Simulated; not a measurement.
# Al3Bi2As at 3 levels of theory: results, times and hardware

The system is a crystal of composition Al3Bi2As. A run at the HSE06 level (6 atoms, 4×4×4 k mesh) needed 59 s, on 4 threads of an Arm Neoverse V1. Every run below took under five minutes.

Cell: 6 atoms, space group I-4m2, edges of 9.707 Å, angles of 154.2°, 154.2° and 36.8°, 28.81 Å³ per atom. Single points with forces and stress, run with an electronic-structure code. Settings: no spin polarisation.

| Method | Basis | k mesh | Gap (eV) | Pressure (GPa) | Largest force (eV/Å) | Wall time | Hardware | Notes |
| --- | --- | --- | --- | --- | --- | --- | --- | --- |
| PBE | PAW, 420 eV | 6×6×6 | 0.01 | 1.5 | 0.044 | 6.3 s | 4 threads, Arm Neoverse V1 | also fields on a grid |
| r²SCAN | PAW, 500 eV | 8×8×8 | 0.45 | 0.0 | 0.001 | 26 s | 2 threads, Arm Neoverse V2 |  |
| HSE06 | PAW, 420 eV | 4×4×4 | 0.63 | −0.2 | 0.050 | 59 s | 4 threads, Arm Neoverse V1 |  |

No ratio to PBE is drawn for r²SCAN or HSE06, since the runs differ in hardware or settings.

The HSE06 run was launched with `dft run input.yaml --threads 4 --pin off --max-ram 4608MiB --backend cpu --events-out ev --progress --plain --runs-dir out`.

Each time is the wall time of a single run on a host shared with other jobs, which makes it rough. The program was a development build of December 2026, and later builds may differ in speed. Gaps are read on the k mesh, which can miss the band edges. The results hold for the settings shown, and need not be converged.
